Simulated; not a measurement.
# What ωB97M-V and PBE-QIDH cost for C3H10GeO4

C3H10GeO4 has 18 atoms, and is taken here with a charge of −1 and with spin multiplicity 2. A run at the PBE-QIDH/ANO-RCC-VTZP level (393 basis functions) needed 28 s, on one NVIDIA H100 GPU and 5 threads of an AMD EPYC 7R13 (Zen 3).

Neighbour distances: Ge–O 1.75 to 1.76 Å, C–O 1.41 Å, O–H 0.96 Å, C–H 1.09 to 1.10 Å. Single points, computed with an electronic-structure code. Settings: unrestricted; density fitting. Hardware for each run: one NVIDIA H100 GPU and 5 threads of an AMD EPYC 7R13 (Zen 3).

| Method | Basis | Energy (hartree) | Wall time | Notes |
| --- | --- | --- | --- | --- |
| ωB97M-V | def2-TZVP (325 functions) | −2498.14724 | 16 s |  |
| PBE-QIDH | ANO-RCC-VTZP (393 functions) | −2519.47588 | 28 s | 16 frozen orbitals; also forces |

No ratio is drawn from the two times, since the runs differ in settings.

The PBE-QIDH/ANO-RCC-VTZP run was launched with `dft run in.yaml --threads 5 --pin off --events-out ev --progress --plain --max-ram 66560MiB --backend cuda --devices 0, --max-vram 37GiB`.

Each time is the wall time of a single run on a shared host, where other jobs can slow it. Other jobs may have used the GPU too. The times of the program are those of a development build of December 2026. Unless noted, its times include a search for a lower state from other starts. The results hold for the settings shown, and need not be converged.
